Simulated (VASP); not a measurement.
# What PBEsol and r²SCAN cost for RbBiO2Cl

The system is a crystal of composition RbBiO2Cl. A run at the r²SCAN level (10 atoms, 4×5×4 k mesh) finished in 28 min in VASP, with 1 MPI rank on an AMD EPYC (Zen 5).

Cell: 10 atoms, space group P2_1/m, edges of 8.086, 4.412 and 6.458 Å, angles of 90°, 101.5° and 90°, 22.57 Å³ per atom. Single points with forces and stress, run with VASP 6.6.1. Settings: no spin polarisation. Hardware for each run: 1 MPI rank on an AMD EPYC (Zen 5).

| Method | Basis | k mesh | Gap (eV) | Pressure (GPa) | Largest force (eV/Å) | Wall time |
| --- | --- | --- | --- | --- | --- | --- |
| PBEsol | PAW (Bi_d, Cl, O, Rb_sv), 600 eV | 3×4×3 | none | −0.2 | 3.225 | 4.4 min |
| r²SCAN | PAW (Bi_d, Cl, O, Rb_sv), 660 eV | 4×5×4 | none | 1.1 | 3.585 | 28 min |

No ratio is drawn from the two times, since the runs differ in settings. The forces show that the atoms are well away from equilibrium. The time of r²SCAN includes a first step with PBE, which took 8.5 min.

Each step of the r²SCAN run was launched with `mpirun -np 1 vasp_std > vasp.out`.

Times are wall-clock times, each measured once on a host shared with other jobs, which makes it rough. The results hold for the settings shown, and need not be converged.
